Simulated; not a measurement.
# CdGa47N48: results and run times by method

The system is a supercell of composition CdGa47N48 with a charge of −1 per cell. A run at the HSE06 level (96 atoms, 1×1×1 shifted k mesh) needed 37 s, on one NVIDIA H100 GPU and 4 threads of an AMD EPYC 7R13 (Zen 3), building on an earlier run. Every run below took under a minute.

Cell: 96 atoms, edges of 11.150, 11.150 and 10.487 Å, angles of 90°, 90° and 120°, 11.76 Å³ per atom. Single points with forces, computed with an electronic-structure code. Settings: a 1×1×1 shifted k mesh; no spin polarisation. Each one ran with one NVIDIA H100 GPU and 4 threads of an AMD EPYC 7R13 (Zen 3).

| Method | Basis | Gap (eV) | Largest force (eV/Å) | Wall time | Notes |
| --- | --- | --- | --- | --- | --- |
| PBE | PAW (an earlier set), 420 eV | 2.94 | 0.030 | 5.3 s | started from an earlier run |
| r²SCAN | PAW (an earlier set), 500 eV | 3.34 | 0.118 | 4.6 s |  |
| HSE06 | PAW (an earlier set), 420 eV | 4.20 | 0.082 | 37 s | started from an earlier run; also populations and analysis of states |

No ratio to PBE is drawn for r²SCAN or HSE06, since the runs differ in settings. From PBE to HSE06 the gap goes from 2.94 to 4.20 eV.

Each time is the wall time of a single run on a shared host, where other jobs can slow it. Other jobs may have used the GPU too. The program was a development build of December 2026, and later builds may differ in speed. Gaps lie between the cell's highest filled and lowest empty level on the k mesh. Results belong to these settings; their convergence is not shown here.
